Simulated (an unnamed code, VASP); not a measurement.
Timings for K9: PBE and more

The system is a slab of composition K9.

Cell: 9 atoms, edges of 4.768, 4.768 and 46.398 Å, angles of 90°, 90° and 120°. Single points with forces and stress, computed with VASP 6.6.1. Settings: a 5×5×1 k mesh; no spin polarisation.

Method  Basis               Gap (eV)  Largest force (eV/Å)  Wall time  Hardware
LDA     PAW (K_sv), 400 eV  none      0.093                 5.9 min    1 MPI rank, Intel Xeon
PBE     PAW (K_sv), 520 eV  none      0.043                 13 min     1 MPI rank, Intel Xeon Platinum 8259CL (Cascade Lake)

No cost ratio is given, since the runs differ in hardware and settings.

Another structure of this composition: 9 atoms, edges of 5.338, 5.338 and 41.351 Å, angles of 90°. Single point with forces, computed with the unnamed code. Settings: plane waves to 500 eV with PAW (an earlier set); an 8×8×1 k mesh; no spin polarisation; r²SCAN. Result: no gap, largest force 0.019 eV/Å.

The r²SCAN run was launched with:
    dft run input.yaml --threads 2 --pin off --max-ram 6144MiB --backend cpu --events-out ev --progress --plain --runs-dir out

Each time is the wall time of a single run on a shared host, where other jobs can slow it. The unnamed code was a development build of December 2026. Results belong to these settings; their convergence is not shown here.
